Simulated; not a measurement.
The cost of calculations on C3H8BNSi

C3H8BNSi (SMILES BC(=C)N1C[SiH2]1) has 14 atoms, and is taken here as neutral and with spin multiplicity 1. A run at the CCSD(T)/def2-TZVPP level (309 basis functions) needed 18 min, on 4 threads of an Arm Neoverse V1.

Neighbour distances include: Si–N 1.70 Å, Si–C 1.84 Å, C–N 1.38 to 1.47 Å, C–C 1.35 Å. Single points, computed with an electronic-structure code. Hardware for each run: 4 threads of an Arm Neoverse V1.

Method     Basis                       Energy (hartree)  Correlation energy (hartree)  HOMO–LUMO gap (eV)  Dipole (D)  Wall time  Notes
PBE-D4     def2-TZVPP (309 functions)  −487.81602        –                             2.34                1.74        3.7 s      also forces
r²SCAN-D4  def2-TZVPP (309 functions)  −488.08106        –                             2.73                1.71        7.0 s      also forces
PBE0-D4    def2-TZVPP (309 functions)  −487.86688        –                             4.29                –           4.3 s
ωB97M-V    def2-TZVPP (309 functions)  −488.11042        –                             8.35                1.69        17 s       also forces
ωB97X-V    def2-TZVPP (309 functions)  −488.12380        –                             8.58                –           11 s
B2PLYP     def2-TZVPP (309 functions)  −487.92587        –                             –                   –           9.5 s      10 frozen orbitals
MP2        def2-QZVPP (595 functions)  −487.32128        −0.97380                      –                   –           44 s       10 frozen orbitals
CCSD(T)    def2-TZVPP (309 functions)  −487.33841        −1.00930                      –                   –           18 min     10 frozen orbitals

With matching settings and hardware, r²SCAN-D4/def2-TZVPP took about 1.9 times as long as PBE-D4/def2-TZVPP, and ωB97M-V/def2-TZVPP about 4.6 times. No ratio to PBE-D4/def2-TZVPP is drawn for the other higher levels, since the runs differ in settings.

The CCSD(T)/def2-TZVPP run was launched with:
    dft run in.yaml --threads 4 --pin off --events-out ev --progress --plain --max-ram 10444MiB

Times are wall-clock times, each measured once on a shared host, where other jobs can slow it. The times of the program are those of a development build of December 2026. Unless noted, its times include a search for a lower state from other starts. Results belong to these settings; their convergence is not shown here.
